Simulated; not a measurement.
# What BLYP and CCSD(T) cost for C3H8AlFO

C3H8AlFO (SMILES CC(C)[O][AlH][F]) has 14 atoms, and is taken here as neutral and with spin multiplicity 1. A run at the CCSD(T)/def2-TZVPP level (309 basis functions) took 9.0 s, on one NVIDIA H100 GPU and 2 threads of an AMD EPYC 7R13 (Zen 3). Every run below took under ten seconds.

Neighbour distances include: Al–F 1.65 Å, Al–O 1.67 Å, C–O 1.41 Å, C–C 1.51 to 1.52 Å. Single points, run with an electronic-structure code. Hardware for each run: one NVIDIA H100 GPU and 2 threads of an AMD EPYC 7R13 (Zen 3).

| Method | Basis | Energy (hartree) | Correlation energy (hartree) | HOMO–LUMO gap (eV) | Dipole (D) | Wall time | Notes |
| --- | --- | --- | --- | --- | --- | --- | --- |
| BLYP-D4 | def2-TZVPP (309 functions) | −536.82564 | – | 5.63 | – | 2.6 s |  |
| revPBE-D4 | def2-TZVPP (309 functions) | −536.76254 | – | 5.67 | – | 2.1 s |  |
| B97M-V | def2-TZVPP (309 functions) | −536.78034 | – | 6.16 | – | 3.5 s |  |
| r²SCAN-D4 | def2-TZVPP (309 functions) | −536.71421 | – | 6.33 | 1.38 | 3.4 s | also forces |
| CAM-B3LYP-D4 | def2-TZVPP (309 functions) | −536.79515 | – | 10.20 | – | 3.2 s |  |
| HSE06-D4 | def2-TZVPP (309 functions) | −536.43594 | – | 7.10 | – | 4.2 s |  |
| PBE0-D4 | def2-TZVPP (309 functions) | −536.45774 | – | 7.87 | – | 3.5 s |  |
| B2PLYP | def2-TZVPP (309 functions) | −536.56329 | – | – | – | 4.3 s | 10 frozen orbitals |
| MP2 | def2-QZVPP (595 functions) | −535.94195 | −1.17286 | – | – | 6.5 s | 10 frozen orbitals |
| RPA@PBE | def2-TZVPP (309 functions) | −536.43912 | −1.76065 | – | – | 4.4 s | 10 frozen orbitals |
| CCSD(T) | def2-TZVPP (309 functions) | −535.91874 | −1.17146 | – | – | 9.0 s | 10 frozen orbitals |

No ratio to BLYP-D4/def2-TZVPP is drawn for the higher levels, because of different settings or a GPU on a shared host.

The CCSD(T)/def2-TZVPP run was launched with `dft run in.yaml --threads 2 --pin off --events-out ev --progress --plain --max-ram 32768MiB --backend cuda --devices 0, --max-vram 18GiB`.

Each time is the wall time of a single run on a shared host, where other jobs can slow it. Other jobs may have used the GPU too. The times of the program are those of a development build of December 2026. Unless noted, its times include a search for a lower state from other starts. Results belong to these settings; their convergence is not shown here.
